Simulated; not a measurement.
# How long does HSE06 take for Be3S3?

The system is an interface cell of composition Be3S3. A run at the HSE06 level (6 atoms, 4×4×2 k mesh) needed 10 s, on one NVIDIA H100 GPU and 2 threads of an AMD EPYC 7R13 (Zen 3).

Cell: 6 atoms, edges of 3.421, 3.421 and 8.380 Å, angles of 90°, 90° and 120°. Single points with forces, populations and analysis of states, computed with an electronic-structure code. Settings: a 4×4×2 k mesh; no spin polarisation. Each run used one NVIDIA H100 GPU and 2 threads of an AMD EPYC 7R13 (Zen 3).

| Method | Basis | Gap (eV) | Largest force (eV/Å) | Wall time |
| --- | --- | --- | --- | --- |
| r²SCAN | PAW, 500 eV | 3.54 | 0.018 | 3.6 s |
| HSE06 | PAW, 420 eV | 4.04 | 0.018 | 10 s |

No cost ratio is given, since the runs differ in settings.

The HSE06 run was launched with `dft run in.yaml --threads 2 --pin off --max-ram 20900MiB --runs-dir r --events-out ev --progress --plain --backend cuda --devices 0, --max-vram 18GiB`.

Each time is the wall time of a single run on a host shared with other jobs, which makes it rough. Other jobs may have used the GPU too. The times of the program are those of a development build of December 2026. Gaps lie between the cell's highest filled and lowest empty level on the k mesh. Results belong to these settings; their convergence is not shown here.
